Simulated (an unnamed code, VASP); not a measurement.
Sn4 at 2 levels of theory: results, times and hardware

The system is a slab of composition Sn4. A run at the r²SCAN level (4 atoms, 7×7×1 k mesh) took 51 s in the unnamed code, on 1 thread of an Intel Xeon Platinum 8488C (Sapphire Rapids).

Starting cell: 4 atoms, edges of 4.706, 4.706 and 20.803 Å, angles of 90°, 90° and 120°. Relaxation of the atoms, computed with VASP 6.6.1. Settings: plane waves to 520 eV with PAW (Sn_d); a 6×6×1 k mesh; no spin polarisation; PBE. Result: no gap.

A busy host probably lengthened the run of PBE.

Another structure of this composition: 4 atoms, edges of 4.643, 4.643 and 20.925 Å, angles of 90°. Single point with forces and stress, run with the unnamed code. Settings: plane waves to 500 eV with PAW; a 7×7×1 k mesh; no spin polarisation. r²SCAN took 51 s on 1 thread of an Intel Xeon Platinum 8488C (Sapphire Rapids). Result: no gap.

The r²SCAN run was launched with:
    dft run input.yaml --threads 1 --pin off --max-ram 3584MiB --backend cpu --events-out ev --progress --plain --runs-dir out

Each time is the wall time of a single run on a shared host, where other jobs can slow it. The unnamed code was a development build of December 2026, and later builds may differ in speed. The results hold for the settings shown, and need not be converged.
